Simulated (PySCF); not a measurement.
C7H9N at 2 levels of theory: results, times and hardware

C7H9N (SMILES C#CC1(NC)CC1=C) has 17 atoms, and is taken here as neutral and with spin multiplicity 1. A TDDFT calculation at the PBE0/6-31++G** level (198 basis functions) took 26 s in PySCF, on 1 thread of an Arm Neoverse V1. Every run below took under a minute.

Neighbour distances: C–N 1.44 to 1.45 Å, C–C 1.20 to 1.53 Å, N–H 1.02 Å, C–H 1.05 to 1.10 Å. TDDFT calculations with polarisability, run with PySCF 2.14.0 (with in-house routines). Settings: density fitting. Hardware for each run: 1 thread of an Arm Neoverse V1.

Method    Basis                      Lowest singlet excitation (eV)  HOMO–LUMO gap (eV)  Wall time  Notes
PBE0      6-31++G** (198 functions)  5.20                            6.39                26 s       1 singlet and 5 triplets; Tamm–Dancoff
mPW1PW91  pcSseg-1 (181 functions)   5.38                            6.63                20 s       1 singlet; Tamm–Dancoff; continuum solvent, water

No cost ratio is given, since the runs differ in settings.

Times are wall-clock times, each measured once on a shared host, where other jobs can slow it. Results belong to these settings; their convergence is not shown here.
